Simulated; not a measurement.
# Ti24O47F: results and run times by method

The system is a supercell of composition Ti24O47F with a charge of −1 per cell. A run at the HSE06 level (72 atoms, 1×1×1 shifted k mesh) finished in 25 s, on one NVIDIA GB200 GPU and 8 threads of an Arm Neoverse V2.

Cell: 72 atoms, edges of 9.183, 9.183 and 8.817 Å, angles of 90°, 10.33 Å³ per atom. Single point with forces, populations and analysis of states, run with an electronic-structure code. Settings: plane waves to 420 eV with PAW; a 1×1×1 shifted k mesh; no spin polarisation; symmetry off. HSE06 took 25 s on one NVIDIA GB200 GPU and 8 threads of an Arm Neoverse V2. Result: gap 0.32 eV, largest force 0.299 eV/Å.

At one k point in this cell, the results of HSE06 may be off.

Starting cell: 72 atoms, edges of 9.183, 9.183 and 8.817 Å, angles of 90°, 10.33 Å³ per atom. Its atoms' positions may differ from those above. Relaxation of the atoms, run with an electronic-structure code. Further output: populations. Settings: plane waves to 420 eV with PAW; a 1×1×1 shifted k mesh; no spin polarisation; symmetry off. PBEsol took 8.6 s on one NVIDIA GB200 GPU and 8 threads of an Arm Neoverse V2. Result: gap 0.03 eV.

The HSE06 run was launched with `dft run in.yaml --threads 8 --pin off --max-ram 118750MiB --runs-dir r --events-out ev --progress --plain --backend cuda --devices 0, --max-vram 170GiB`.

Times are wall-clock times, each measured once on a host shared with other jobs, which makes it rough. Other jobs may have used the GPU too. The program was a development build of December 2026, and later builds may differ in speed. Gaps lie between the cell's highest filled and lowest empty level on the k mesh. The 1×1×1 mesh is coarse, and a denser one would cost more. The results hold for the settings shown, and need not be converged.
